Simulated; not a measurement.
# CHClGaSi at 2 levels of theory: results, times and hardware

CHClGaSi (SMILES C#[Si][Ga][Cl]) has 5 atoms, and is taken here as neutral and with spin multiplicity 2. A run at the r²SCAN-D4/def2-SVP level (87 basis functions) finished in 3.9 s, on 1 thread of an Intel Xeon 6975P-C (Granite Rapids).

Neighbour distances: Ga–Cl 2.20 Å, Ga–Si 2.76 Å, Si–C 1.72 Å, C–H 1.08 Å. Single points, computed with an electronic-structure code. Settings: unrestricted. Each one ran with 1 thread of an Intel Xeon 6975P-C (Granite Rapids).

| Method | Basis | Energy (hartree) | Wall time | Notes |
| --- | --- | --- | --- | --- |
| r²SCAN-D4 | def2-SVP (87 functions) | −2712.55974 | 3.9 s | no search from other starts |
| HF | STO-3G (42 functions) | −2679.05655 | 6.3 s |  |

No cost ratio is given, since the runs differ in settings. ⟨S²⟩ of the unrestricted determinant reaches 2.47, against 0.75 for a pure spin state.

The r²SCAN-D4/def2-SVP run was launched with `dft run input.yaml --threads 1 --pin off --max-ram 2610MiB --events-out events.jsonl --progress --plain --runs-dir runs`.

Each time is the wall time of a single run on a host shared with other jobs, which makes it rough. The times of the program are those of a development build of December 2026. Unless noted, its times include a search for a lower state from other starts. Results belong to these settings; their convergence is not shown here.
